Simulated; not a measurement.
# How long does CCSD(T) take for C2H2OS?

C2H2OS has 6 atoms, and is taken here with a charge of +1 and with spin multiplicity 2. A run at the CCSD(T)/def2-TZVPP level (163 basis functions) finished in 2.0 min, on 2 threads of an Arm Neoverse V1.

Neighbour distances include: C–S 1.77 to 1.89 Å, C–O 1.31 Å, C–C 1.28 Å, O–H 0.97 Å. Single points, computed with an electronic-structure code. Settings: unrestricted. Hardware for each run: 2 threads of an Arm Neoverse V1.

| Method | Basis | Energy (hartree) | Correlation energy (hartree) | Wall time | Notes |
| --- | --- | --- | --- | --- | --- |
| PBE-D4 | def2-TZVPP (163 functions) | −550.18329 | – | 2.6 s |  |
| r²SCAN-D4 | def2-TZVPP (163 functions) | −550.41066 | – | 7.0 s |  |
| B3LYP-D4 | def2-TZVPP (163 functions) | −550.53645 | – | 4.0 s |  |
| PBE0-D4 | def2-TZVPP (163 functions) | −550.20827 | – | 4.0 s |  |
| ωB97M-V | def2-TZVPP (163 functions) | −550.44239 | – | 13 s |  |
| B2PLYP | def2-TZVPP (163 functions) | −550.27278 | – | 6.0 s | 8 frozen orbitals |
| MP2 | def2-QZVPP (301 functions) | −549.74882 | −0.73091 | 21 s | 8 frozen orbitals |
| CCSD(T) | def2-TZVPP (163 functions) | −549.73966 | −0.73946 | 2.0 min | 8 frozen orbitals |

No ratio to PBE-D4/def2-TZVPP is drawn for the higher levels, because of different settings or searches for a lower state.

The CCSD(T)/def2-TZVPP run was launched with `dft run in.yaml --threads 2 --pin off --events-out ev --progress --plain --max-ram 4352MiB`.

Times are wall-clock times, each measured once on a host shared with other jobs, which makes it rough. The program was a development build of December 2026, and later builds may differ in speed. Unless noted, its times include a search for a lower state from other starts. The results hold for the settings shown, and need not be converged.
